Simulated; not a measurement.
# How long does CCSD(T) take for CH6AlClO2?

CH6AlClO2 has 11 atoms, and is taken here as neutral and with spin multiplicity 1. A run at the CCSD(T)/def2-TZVPP level (261 basis functions) needed 24 s, on 8 threads of an Intel Xeon 6975P-C (Granite Rapids). Every run below took under a minute.

Neighbour distances include: Al–Cl 2.15 Å, Al–O 1.72 to 1.97 Å, Al–C 1.94 Å, O–H 0.95 to 0.97 Å. The geometry need not be a minimum. Single points, computed with an electronic-structure code. Each run used 8 threads of an Intel Xeon 6975P-C (Granite Rapids).

| Method | Basis | Energy (hartree) | Correlation energy (hartree) | HOMO–LUMO gap (eV) | Wall time | Notes |
| --- | --- | --- | --- | --- | --- | --- |
| BLYP-D4 | def2-TZVPP (261 functions) | −895.04195 | – | – | 0.80 s |  |
| PBE-D4 | def2-TZVPP (261 functions) | −894.53908 | – | – | 0.70 s |  |
| B97M-V | def2-TZVPP (261 functions) | −894.85951 | – | – | 2.7 s |  |
| r²SCAN-D4 | def2-TZVPP (261 functions) | −894.93107 | – | – | 1.5 s |  |
| HF | STO-3G (39 functions) | −882.35055 | – | – | 0.15 s |  |
| B3LYP-D4 | def2-TZVPP (261 functions) | −895.13815 | – | – | 1.4 s |  |
| PBE0-D4 | def2-TZVPP (261 functions) | −894.60996 | – | 7.74 | 1.4 s |  |
| ωB97M-V | def2-TZVPP (261 functions) | −894.97238 | – | – | 2.8 s |  |
| B2PLYP | def2-TZVPP (261 functions) | −894.70227 | – | – | 2.0 s | 13 frozen orbitals |
| MP2 | def2-QZVPP (491 functions) | −893.85280 | −1.02991 | – | 11 s | 13 frozen orbitals |
| RPA@PBE | def2-TZVPP (261 functions) | −894.25845 | −1.51959 | – | 2.7 s | 13 frozen orbitals |
| CCSD(T) | def2-TZVPP (261 functions) | −893.81978 | −1.02631 | – | 24 s | 13 frozen orbitals |

With matching settings and hardware, B2PLYP/def2-TZVPP took about 0.76 times as long as B97M-V/def2-TZVPP, RPA@PBE/def2-TZVPP about as long and CCSD(T)/def2-TZVPP about 8.8 times. A ratio under one can come from fewer iterations or a quieter host. No ratio to B97M-V/def2-TZVPP is drawn for MP2/def2-QZVPP, since the runs differ in settings.

The CCSD(T)/def2-TZVPP run was launched with `dft run in.yaml --threads 8 --pin off --events-out ev --progress --plain --max-ram 19148MiB`.

Times are wall-clock times, each measured once on a host shared with other jobs, which makes it rough. The program was a development build of December 2026, and later builds may differ in speed. Unless noted, its times include a search for a lower state from other starts. Results belong to these settings; their convergence is not shown here.
